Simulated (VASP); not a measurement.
# MnB3C3: results and run times by method

The system is a crystal of composition MnB3C3. A run at the r²SCAN level (7 atoms, 12×12×4 k mesh) needed 30 min in VASP, with 1 MPI rank on an Intel Xeon Platinum 8481C (Sapphire Rapids).

Cell: 7 atoms, space group P-6m2, edges of 2.717, 2.717 and 11.773 Å, angles of 90°, 90° and 120°, 10.75 Å³ per atom. Single points with forces, stress and populations, computed with VASP 6.6.1. Settings: a 12×12×4 k mesh; spin-polarised.

| Method | Basis | Gap (eV) | Pressure (GPa) | Largest force (eV/Å) | Net moment (μB) | Wall time | Hardware |
| --- | --- | --- | --- | --- | --- | --- | --- |
| PBE | PAW (B, C, Mn_pv), 600 eV | none | 0.0 | 0.013 | 2.97 | 6.1 min | 1 MPI rank, Intel Xeon |
| r²SCAN | PAW (B, C, Mn_pv), 660 eV | none | 0.6 | 0.126 | 3.32 | 30 min | 1 MPI rank, Intel Xeon Platinum 8481C (Sapphire Rapids) |

No cost ratio is given, since the runs differ in hardware and settings. The time of r²SCAN includes a first step with PBE, which took 12 min.

Each step of the r²SCAN run was launched with `mpirun -np 1 vasp_std > vasp.out`.

Times are wall-clock times, each measured once on a shared host, where other jobs can slow it. The results hold for the settings shown, and need not be converged.
